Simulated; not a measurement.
Timings for CAlF: PBE, CCSDT(Q) and more

CAlF has 3 atoms, and is taken here with a charge of +1 and with spin multiplicity 2. A run at the CCSDT(Q)/cc-pVTZ level (94 basis functions) finished in 55 s, on one NVIDIA H100 GPU and 2 threads of an AMD EPYC 7R13 (Zen 3). Every run below took under a minute.

Neighbour distances: Al–F 1.64 Å, Al–C 1.94 Å. Single points, run with an electronic-structure code.

Method                Basis                   Energy (hartree)  Correlation energy (hartree)  Wall time  Hardware                                            Notes
PBE                   cc-pVTZ (94 functions)  −379.68243        –                             2.6 s      1 × NVIDIA H100 + 2 threads, AMD EPYC 7R13 (Zen 3)  unrestricted
r²SCAN                cc-pVTZ (94 functions)  −379.87953        –                             3.7 s      1 × NVIDIA H100 + 2 threads, AMD EPYC 7R13 (Zen 3)  unrestricted
HF                    cc-pVTZ (94 functions)  −378.88987        –                             6.0 s      1 thread, AMD EPYC 7R13 (Zen 3)                     unrestricted
B3LYP                 cc-pVTZ (94 functions)  −379.98613        –                             2.3 s      1 × NVIDIA H100 + 2 threads, AMD EPYC 7R13 (Zen 3)  unrestricted
PBE0                  cc-pVTZ (94 functions)  −379.70526        –                             2.8 s      1 × NVIDIA H100 + 2 threads, AMD EPYC 7R13 (Zen 3)  unrestricted
ωB97M-V               cc-pVTZ (94 functions)  −379.91436        –                             3.9 s      1 × NVIDIA H100 + 2 threads, AMD EPYC 7R13 (Zen 3)  unrestricted
B2PLYP                cc-pVTZ (94 functions)  −379.76863        –                             5.5 s      1 × NVIDIA H100 + 2 threads, AMD EPYC 7R13 (Zen 3)  7 frozen orbitals; unrestricted
RPA@PBE               cc-pVTZ (94 functions)  −379.49352        −0.64191                      3.4 s      1 × NVIDIA H100 + 2 threads, AMD EPYC 7R13 (Zen 3)  7 frozen orbitals; unrestricted
FIC-NEVPT4(SD)(13,7)  6-31G (31 functions)    −378.93444        –                             1.5 s      1 thread, Arm Neoverse V2                           frozen core; restricted open-shell
CCSD(T)               cc-pVTZ (94 functions)  −379.29956        −0.43304                      6.5 s      1 × NVIDIA H100 + 2 threads, AMD EPYC 7R13 (Zen 3)  7 frozen orbitals; restricted open-shell
CCSDT(Q)              cc-pVTZ (94 functions)  −379.30146        −0.43494                      55 s       1 × NVIDIA H100 + 2 threads, AMD EPYC 7R13 (Zen 3)  7 frozen orbitals; restricted open-shell

No ratio to PBE/cc-pVTZ is drawn for the higher levels, because of different hardware or settings or searches for a lower state. ⟨S²⟩ of the unrestricted determinant reaches 1.53, against 0.75 for a pure spin state. CCSDT(Q)/cc-pVTZ lies 1.90 millihartree below CCSD(T)/cc-pVTZ.

The CCSDT(Q)/cc-pVTZ run was launched with:
    dft run in.yaml --threads 2 --pin off --events-out ev --progress --plain --max-ram 23808MiB --backend cuda --devices 0, --max-vram 18GiB

Each time is the wall time of a single run on a shared host, where other jobs can slow it. Other jobs may have used the GPU too. The times of the program are those of a development build of December 2026. Unless noted, its times include a search for a lower state from other starts. The results hold for the settings shown, and need not be converged.
